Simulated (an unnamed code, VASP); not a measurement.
# What PBE and HSE06 cost for HfN

The system is a crystal of composition HfN. A relaxation of cell and atoms at the HSE06 level (4 atoms, 6×6×4 k mesh) took 2.7 min in the unnamed code, on one NVIDIA H100 GPU and 2 threads of an AMD EPYC 7R13 (Zen 3).

Starting cell: 4 atoms, space group P6_3/mmc, edges of 3.134, 3.134 and 5.417 Å, angles of 90°, 90° and 120°, 11.52 Å³ per atom. Relaxations of cell and atoms, run with the unnamed code. Settings: no spin polarisation.

| Method | Basis | k mesh | Relaxed volume (Å³/atom) | Gap (eV) | Wall time | Hardware |
| --- | --- | --- | --- | --- | --- | --- |
| PBE | PAW, 420 eV | 6×6×4 | 11.78 | none | 14 s | 1 thread, Arm Neoverse V1 |
| r²SCAN | PAW (an earlier set), 500 eV | 15×15×8 | 11.61 | none | 66 s | 2 threads, AMD EPYC 7R43 (Zen 3) |
| HSE06 | PAW, 420 eV | 6×6×4 | 11.58 | none | 2.7 min | 1 × NVIDIA H100 + 2 threads, AMD EPYC 7R13 (Zen 3) |
| PBE0 | PAW, 420 eV | 6×6×4 | 11.59 | none | 3.4 min | 1 × NVIDIA H100 + 2 threads, AMD EPYC 7R13 (Zen 3) |

No ratio to PBE is drawn for r²SCAN, HSE06 or PBE0, since the runs differ in hardware and settings. The cell relaxes to 11.58 Å³ per atom with HSE06, against 11.78 with PBE.

The cell is the same as at the start above. Single points with forces and stress, run with VASP 6.6.1. Settings: plane waves to 520 eV with PAW (Hf_pv, N); no spin polarisation.

| Method | k mesh | Gap (eV) | Pressure (GPa) | Notes |
| --- | --- | --- | --- | --- |
| PBEsol | 8×8×4 | none | −4.1 | also fields on a grid |
| r²SCAN | 8×8×4 | none | 0.1 | also fields on a grid |
| HSE06 | 6×6×3 | none | −3.1 |  |

Each step of the HSE06 (VASP) run was launched with `mpirun -np 1 vasp_std > vasp.out`.

Times are wall-clock times, each measured once on a host shared with other jobs, which makes it rough. Other jobs may have used the GPU too. The unnamed code was a development build of December 2026, and later builds may differ in speed. The results hold for the settings shown, and need not be converged.
